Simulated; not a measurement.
# What r²SCAN and CCSD(T) cost for C5H8OSi

C5H8OSi (SMILES C#CC[SiH](C)C=O) has 15 atoms, and is taken here as neutral and with spin multiplicity 1. A run at the CCSD(T)/def2-SVP level (142 basis functions) finished in 81 s, on 2 threads of an Intel Xeon at 2.5 GHz (Skylake/Cascade Lake). Every run below took under five minutes.

Neighbour distances include: Si–C 1.88 to 1.95 Å, C–O 1.22 Å, C–C 1.22 to 1.45 Å, Si–H 1.51 Å. Single points, run with an electronic-structure code. Each run used 2 threads of an Intel Xeon at 2.5 GHz (Skylake/Cascade Lake).
- MP2 (def2-TZVPP, 340 functions; 11 frozen orbitals): 52 s; energy −558.99236 hartree, correlation energy −1.15769 hartree
- CCSD(T) (def2-SVP, 142 functions; 11 frozen orbitals): 81 s; energy −558.46455 hartree, correlation energy −1.04106 hartree

No cost ratio is given, since the runs differ in settings.

Another geometry was used too. Neighbour distances include: Si–C 1.90 to 1.92 Å, C–O 1.21 Å, C–C 1.20 to 1.44 Å, Si–H 1.47 Å. Single point, computed with an electronic-structure code. Settings: def2-SVP (142 functions); no search from other starts. r²SCAN-D4 took 8.2 s on 2 threads of an Intel Xeon at 2.5 GHz (Skylake/Cascade Lake). Result: energy −559.50189 hartree, HOMO–LUMO gap 3.19 eV.

The CCSD(T)/def2-SVP run was launched with `dft run input.yaml --threads 2 --pin off --max-ram 5220MiB --events-out events.jsonl --progress --plain --runs-dir runs`.

Times are wall-clock times, each measured once on a shared host, where other jobs can slow it. The times of the program are those of a development build of December 2026. Unless noted, its times include a search for a lower state from other starts. The results hold for the settings shown, and need not be converged.
